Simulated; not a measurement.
# LiSiH3SO: results and run times by method

LiSiH3SO has 7 atoms, and is taken here as neutral and with spin multiplicity 1. A run at the CCSD(T)/def2-TZVPP level (176 basis functions) took 10 s, on 2 threads of an AMD EPYC 9R45 (Zen 5). Every run below took under a minute.

Neighbour distances include: Si–S 2.30 Å, S–O 1.56 Å, Li–S 2.66 Å, Li–Si 2.54 Å. Single points, run with an electronic-structure code. Settings: def2-TZVPP (176 functions). Each run used 2 threads of an AMD EPYC 9R45 (Zen 5).
- PBE-D4: 0.75 s; energy −771.87928 hartree
- r²SCAN-D4: 1.4 s; energy −772.19898 hartree
- B3LYP-D4: 1.1 s; energy −772.35018 hartree
- PBE0-D4: 0.90 s; energy −771.93673 hartree, HOMO–LUMO gap 5.32 eV
- ωB97M-V: 2.9 s; energy −772.21459 hartree
- CCSD(T) (11 frozen orbitals): 10 s; energy −771.22237 hartree, correlation energy −0.65337 hartree

On like hardware and at like settings, ωB97M-V took about 2.1 times as long as r²SCAN-D4, and CCSD(T) about 7.4 times. No ratio to r²SCAN-D4 is drawn for PBE0-D4, because of a very short run.

The CCSD(T) run was launched with `dft run in.yaml --threads 2 --pin off --events-out ev --progress --plain --max-ram 4352MiB`.

Each time is the wall time of a single run on a shared host, where other jobs can slow it. The times of the program are those of a development build of December 2026. Unless noted, its times include a search for a lower state from other starts. Results belong to these settings; their convergence is not shown here.
